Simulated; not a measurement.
# CH2F3Ga: results and run times by method

CH2F3Ga has 7 atoms, and is taken here as neutral and with spin multiplicity 3, which need not be its ground state. A run at the PBE0-D4/def2-TZVP level (184 basis functions) finished in 13 s, on 4 threads of an Arm Neoverse V1.

Neighbour distances: Ga–C 2.01 Å, C–F 1.35 to 1.36 Å, Ga–H 1.56 Å. Single points, computed with an electronic-structure code. Settings: def2-TZVP (184 functions); unrestricted; no search from other starts. Each run used 4 threads of an Arm Neoverse V1.

| Method | Energy (hartree) | Wall time | Notes |
| --- | --- | --- | --- |
| PBE-D4 | −2263.04581 | 3.4 s | started from an earlier run |
| r²SCAN-D4 | −2263.50739 | 8.5 s | started from an earlier run |
| PBE0-D4 | −2263.06759 | 13 s |  |

No ratio to PBE-D4 is drawn for r²SCAN-D4 or PBE0-D4, because of different settings or a start from an earlier run.

The PBE0-D4 run was launched with `dft run in.yaml --threads 4 --pin off --events-out ev --progress --plain --max-ram 3916MiB`.

Each time is the wall time of a single run on a shared host, where other jobs can slow it. The times of the program are those of a development build of December 2026. Results belong to these settings; their convergence is not shown here.
